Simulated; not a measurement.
# C3HBeZn: results and run times by method

C3HBeZn (SMILES [BeH][C]#C[C][Zn]) has 6 atoms, and is taken here as neutral and with spin multiplicity 2. A run at the CCSD(T)/def2-SVP level (87 basis functions) took 24 s, on 2 threads of an Intel Xeon Platinum 8375C (Ice Lake). Every run below took under five minutes.

Neighbour distances: Zn–C 1.93 Å, C–C 1.28 to 1.30 Å, Be–C 1.62 Å, Be–H 1.33 Å. Single points, run with an electronic-structure code. Settings: unrestricted. Each run used 2 threads of an Intel Xeon Platinum 8375C (Ice Lake).
- PBE0 (def2-TZVPD, 193 functions; also forces): 72 s; energy −1908.49826 hartree, dipole 2.65 D
- MP2 (def2-TZVPP, 190 functions; 8 frozen orbitals): 65 s; energy −1907.79106 hartree, correlation energy −1.23987 hartree
- CCSD(T) (def2-SVP, 87 functions; 8 frozen orbitals): 24 s; energy −1906.87790 hartree, correlation energy −0.71841 hartree

No ratio to PBE0/def2-TZVPD is drawn for MP2/def2-TZVPP or CCSD(T)/def2-SVP, since the runs differ in settings. ⟨S²⟩ of the unrestricted determinant reaches 2.09, against 0.75 for a pure spin state.

Another geometry was used too. Neighbour distances: Zn–C 1.96 Å, C–C 1.26 to 1.32 Å, Be–C 1.65 Å, Be–H 1.28 Å. Single point, computed with an electronic-structure code. Settings: def2-SVP (87 functions); unrestricted; no search from other starts. r²SCAN-D4 took 2.8 s on 2 threads of an Intel Xeon Platinum 8375C (Ice Lake). Result: energy −1908.41975 hartree.

⟨S²⟩ of the unrestricted determinant reaches 1.37, against 0.75 for a pure spin state.

The CCSD(T)/def2-SVP run was launched with `dft run input.yaml --threads 2 --pin off --max-ram 4350MiB --events-out events.jsonl --progress --plain --runs-dir runs`.

Times are wall-clock times, each measured once on a shared host, where other jobs can slow it. The times of the program are those of a development build of December 2026. Unless noted, its times include a search for a lower state from other starts. Results belong to these settings; their convergence is not shown here.
